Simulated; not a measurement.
# How long does PBE0 take for CH2GaInS?

CH2GaInS (SMILES [CH2]1[Ga]2[S][In]12) has 6 atoms, and is taken here as neutral and with spin multiplicity 3, which need not be its ground state. A run at the PBE0/def2-TZVPD level (211 basis functions) finished in 35 s, on 1 thread of an Arm Neoverse V2. Every run below took under a minute.

Neighbour distances include: In–Ga 2.99 Å, In–S 2.69 Å, In–C 2.46 Å, Ga–S 2.13 Å. Single point, run with an electronic-structure code. Settings: def2-TZVPD (211 functions); unrestricted; core potential. PBE0 took 35 s on 1 thread of an Arm Neoverse V2. Result: energy −2552.06826 hartree.

Neighbour distances include: In–Ga 2.99 Å, In–S 2.69 Å, In–C 2.46 Å, Ga–S 2.13 Å. Single point, computed with an electronic-structure code. Settings: def2-SVP (100 functions); unrestricted; no search from other starts; core potential. r²SCAN-D4 took 8.7 s on 1 thread of an Arm Neoverse V2. Result: energy −2552.09387 hartree.

The PBE0/def2-TZVPD run was launched with `dft run input.yaml --threads 1 --pin off --max-ram 2610MiB --events-out events.jsonl --progress --plain --runs-dir runs`.

Each time is the wall time of a single run on a shared host, where other jobs can slow it. The times of the program are those of a development build of December 2026. Unless noted, its times include a search for a lower state from other starts. Results belong to these settings; their convergence is not shown here.
